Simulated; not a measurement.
# The cost of calculations on CH3Cl2

CH3Cl2 has 6 atoms, and is taken here with a charge of −1 and with spin multiplicity 1. A run at the CCSD(T)/def2-TZVPPD level (190 basis functions) needed 16 s, on 2 threads of an Arm Neoverse V2. Every run below took under a minute.

Neighbour distances: C–Cl 1.81 Å, C–H 1.08 Å. No bond of normal length joins Cl and CH3Cl, which come within 2.97 Å. Single points, computed with an electronic-structure code. Each one ran with 2 threads of an Arm Neoverse V2.

| Method | Basis | Energy (hartree) | Correlation energy (hartree) | HOMO–LUMO gap (eV) | Wall time | Notes |
| --- | --- | --- | --- | --- | --- | --- |
| BLYP-D4 | def2-TZVPPD (190 functions) | −960.41758 | – | – | 1.9 s |  |
| PBE-D4 | def2-TZVPPD (190 functions) | −960.00625 | – | – | 1.8 s |  |
| B97M-V | def2-TZVPPD (190 functions) | −960.19903 | – | – | 7.5 s |  |
| r²SCAN-D4 | def2-TZVPPD (190 functions) | −960.34992 | – | – | 3.7 s |  |
| B3LYP-D4 | def2-TZVPPD (190 functions) | −960.48339 | – | – | 2.5 s |  |
| PBE0-D4 | def2-TZVPPD (190 functions) | −960.08544 | – | 4.76 | 2.2 s |  |
| ωB97M-V | def2-TZVPPD (190 functions) | −960.36398 | – | – | 7.0 s |  |
| B2PLYP | def2-TZVPPD (190 functions) | −960.13995 | – | – | 3.9 s | 11 frozen orbitals |
| MP2 | def2-QZVPPD (320 functions) | −959.37883 | −0.63307 | – | 10 s | 11 frozen orbitals |
| RPA@PBE | def2-TZVPPD (190 functions) | −959.66066 | −0.97682 | – | 4.3 s | 11 frozen orbitals |
| CCSD(T) | def2-TZVPPD (190 functions) | −959.37414 | −0.65448 | – | 16 s | 11 frozen orbitals |

On like hardware and at like settings, B2PLYP/def2-TZVPPD took about 2.2 times as long as PBE-D4/def2-TZVPPD, RPA@PBE/def2-TZVPPD about 2.4 times and CCSD(T)/def2-TZVPPD about 8.9 times. No ratio to PBE-D4/def2-TZVPPD is drawn for MP2/def2-QZVPPD, since the runs differ in settings.

The CCSD(T)/def2-TZVPPD run was launched with `dft run in.yaml --threads 2 --pin off --events-out ev --progress --plain --max-ram 4352MiB`.

Times are wall-clock times, each measured once on a shared host, where other jobs can slow it. The times of the program are those of a development build of December 2026. Unless noted, its times include a search for a lower state from other starts. Results belong to these settings; their convergence is not shown here.
